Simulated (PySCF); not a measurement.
# What PBE0 and B3LYP cost for C7H13Al

C7H13Al (SMILES C=CC[CH]1CC[CH2][AlH]1) has 21 atoms, and is taken here as neutral and with spin multiplicity 1. A TDDFT calculation at the B3LYP/def2-SVPD level (268 basis functions) needed 2.1 min in PySCF, on 1 thread of an Intel Xeon at 2.5 GHz.

Neighbour distances: Al–C 1.98 to 2.01 Å, C–C 1.35 to 1.55 Å, Al–H 1.60 Å, C–H 1.09 to 1.11 Å. TDDFT calculation with polarisability, run with PySCF 2.14.0 (with in-house routines). Settings: def2-SVPD (268 functions); density fitting; continuum solvent, acetonitrile. B3LYP (6 singlets) took 2.1 min on 1 thread of an Intel Xeon at 2.5 GHz. Result: lowest singlet excitation 4.30 eV, HOMO–LUMO gap 5.29 eV.

The geometry is the same as above. NMR calculation, run with PySCF 2.14.0 (with in-house routines). Settings: pcSseg-1 (208 functions); density fitting; continuum solvent, water. PBE0 took 87 s on 1 thread of an Intel Xeon at 2.5 GHz. Result: mean C shielding 124.5 ppm, mean H shielding 28.55 ppm, HOMO–LUMO gap 5.77 eV.

Each time is the wall time of a single run on a host shared with other jobs, which makes it rough. The results hold for the settings shown, and need not be converged.
